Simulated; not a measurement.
# How long does r²SCAN take for C4H2ClF3N2?

C4H2ClF3N2 (SMILES FC(F)(F)n1cncc1Cl) has 12 atoms, and is taken here as neutral and with spin multiplicity 1. A run at the r²SCAN-D4/def2-SVP level (154 basis functions) took 7.5 s, on 2 threads of an Intel Xeon at 2.5 GHz (Skylake/Cascade Lake). Every run below took under ten seconds.

Neighbour distances include: C–Cl 1.70 Å, C–F 1.33 to 1.34 Å, C–N 1.29 to 1.41 Å, C–C 1.36 Å. Single points, run with an electronic-structure code. Each run used 2 threads of an Intel Xeon at 2.5 GHz (Skylake/Cascade Lake).
- r²SCAN-D4 (def2-SVP, 154 functions; no search from other starts): 7.5 s; energy −1021.99611 hartree, HOMO–LUMO gap 5.03 eV
- HF (STO-3G, 56 functions): 1.5 s; energy −1006.93665 hartree

No cost ratio is given, since the runs differ in settings.

The r²SCAN-D4/def2-SVP run was launched with `dft run input.yaml --threads 2 --pin off --max-ram 5220MiB --events-out events.jsonl --progress --plain --runs-dir runs`.

Times are wall-clock times, each measured once on a shared host, where other jobs can slow it. The program was a development build of December 2026, and later builds may differ in speed. Unless noted, its times include a search for a lower state from other starts. The results hold for the settings shown, and need not be converged.
